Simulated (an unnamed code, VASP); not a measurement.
# The cost of calculations on Ba2MgS3

The system is a crystal of composition Ba2MgS3. A relaxation of cell and atoms at the r²SCAN+rVV10 level (6 atoms, 8×8×8 k mesh) took 93 s in the unnamed code, on 2 threads of an Intel Xeon 6975P-C (Granite Rapids).

Starting cell: 6 atoms, space group Immm, edges of 8.623 Å, angles of 151.9°, 146.9° and 44°, 27.44 Å³ per atom. Relaxation of cell and atoms, computed with the unnamed code. Settings: plane waves to 500 eV with PAW; an 8×8×8 k mesh; no spin polarisation. r²SCAN+rVV10 took 93 s on 2 threads of an Intel Xeon 6975P-C (Granite Rapids). Result: relaxed volume 28.13 Å³/atom, gap 1.75 eV.

The cell is the same as at the start above. Single point with forces and stress, computed with VASP 6.6.1. Settings: plane waves to 600 eV with PAW (Ba_sv, Mg, S); a 6×6×6 k mesh; no spin polarisation; PBEsol. Result: gap 1.36 eV, pressure 0.6 GPa, largest force 0.046 eV/Å.

The r²SCAN+rVV10 run was launched with `dft run input.yaml --threads 2 --pin off --max-ram 2211MiB --backend cpu --events-out ev --progress --plain --runs-dir out`.

Times are wall-clock times, each measured once on a host shared with other jobs, which makes it rough. The unnamed code was a development build of December 2026, and later builds may differ in speed. Gaps are read on the k mesh, which can miss the band edges. The results hold for the settings shown, and need not be converged.
